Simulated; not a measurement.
# Timings for CH5FNSi: HF and r²SCAN

CH5FNSi (SMILES FCN[SiH2]) has 9 atoms, and is taken here as neutral and with spin multiplicity 2. A run at the r²SCAN-D4/def2-SVP level (85 basis functions) took 1.1 s, on 2 threads of an Intel Xeon 6975P-C (Granite Rapids). Every run below took under ten seconds.

Neighbour distances include: Si–N 1.74 Å, C–F 1.40 Å, C–N 1.40 Å, Si–H 1.45 to 1.46 Å. Single points, computed with an electronic-structure code. Settings: unrestricted. Hardware for each run: 2 threads of an Intel Xeon 6975P-C (Granite Rapids).
- r²SCAN-D4 (def2-SVP, 85 functions; no search from other starts): 1.1 s; energy −484.79547 hartree
- HF (STO-3G, 29 functions): 0.12 s; energy −477.64642 hartree

No cost ratio is given, since the runs differ in settings.

The r²SCAN-D4/def2-SVP run was launched with `dft run input.yaml --threads 2 --pin off --max-ram 4350MiB --events-out events.jsonl --progress --plain --runs-dir runs`.

Each time is the wall time of a single run on a shared host, where other jobs can slow it. The program was a development build of December 2026, and later builds may differ in speed. Unless noted, its times include a search for a lower state from other starts. The results hold for the settings shown, and need not be converged.
